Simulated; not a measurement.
# What PBE and PBE0 cost for Si14H20

Si14H20 has 34 atoms, and is taken here as neutral and with spin multiplicity 3, which need not be its ground state. A run at the PBE0-D4/def2-TZVP level (638 basis functions) needed 21 s, on one NVIDIA H100 GPU and 2 threads of an AMD EPYC 7R13 (Zen 3). Every run below took under a minute.

Neighbour distances: Si–Si 2.35 to 2.36 Å, Si–H 1.51 Å. Single points, run with an electronic-structure code. Settings: def2-TZVP (638 functions); unrestricted; no search from other starts; density fitting. Hardware for each run: one NVIDIA H100 GPU and 2 threads of an AMD EPYC 7R13 (Zen 3).

| Method | Energy (hartree) | Wall time | Notes |
| --- | --- | --- | --- |
| PBE-D4 | −4063.01467 | 24 s | started from an earlier run |
| PBE0-D4 | −4063.39610 | 21 s |  |

No ratio is drawn from the two times, since the runs differ in settings.

The PBE0-D4 run was launched with `dft run in.yaml --threads 2 --pin off --events-out ev --progress --plain --max-ram 32768MiB --backend cuda --devices 0, --max-vram 18GiB`.

Each time is the wall time of a single run on a shared host, where other jobs can slow it. Other jobs may have used the GPU too. The program was a development build of December 2026, and later builds may differ in speed. Results belong to these settings; their convergence is not shown here.
